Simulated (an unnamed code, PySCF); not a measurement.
# The cost of calculations on C4H9BFP

C4H9BFP (SMILES C=C(CF)B(C)P) has 16 atoms, and is taken here as neutral and with spin multiplicity 1. A run at the CCSD(T)/def2-SVP level (147 basis functions) needed 31 s in the unnamed code, on 4 threads of an Arm Neoverse V1.

Neighbour distances include: B–P 1.91 Å, C–F 1.39 Å, C–C 1.35 to 1.51 Å, B–C 1.57 Å. Single points, run with the unnamed code. Each run used 4 threads of an Arm Neoverse V1.

| Method | Basis | Energy (hartree) | Correlation energy (hartree) | Wall time | Notes |
| --- | --- | --- | --- | --- | --- |
| MP2 | def2-TZVPP (354 functions) | −622.84371 | −1.16944 | 11 s | 11 frozen orbitals |
| CCSD(T) | def2-SVP (147 functions) | −622.27873 | −1.04336 | 31 s | 11 frozen orbitals |

No cost ratio is given, since the runs differ in settings.

Another geometry was used too. Neighbour distances include: B–P 1.89 Å, C–F 1.37 Å, C–C 1.34 to 1.51 Å, B–C 1.56 to 1.58 Å. NMR calculation with field gradients, run with PySCF 2.14.0 (with in-house routines). Settings: pcSseg-1 (171 functions); density fitting; PBE0. Result: mean C shielding 86.8 ppm, mean H shielding 28.15 ppm, HOMO–LUMO gap 5.33 eV.

Another geometry was used too. Neighbour distances include: B–P 1.89 Å, C–F 1.38 Å, C–C 1.33 to 1.51 Å, B–C 1.56 to 1.57 Å. Single point, computed with the unnamed code. Settings: def2-SVP (147 functions); no search from other starts. r²SCAN-D4 took 2.2 s on 4 threads of an Arm Neoverse V1. Result: energy −623.36155 hartree.

The CCSD(T)/def2-SVP run was launched with `dft run input.yaml --threads 4 --pin off --max-ram 7830MiB --events-out events.jsonl --progress --plain --runs-dir runs`.

Times are wall-clock times, each measured once on a host shared with other jobs, which makes it rough. The unnamed code was a development build of December 2026, and later builds may differ in speed. Unless noted, its times include a search for a lower state from other starts. Results belong to these settings; their convergence is not shown here.
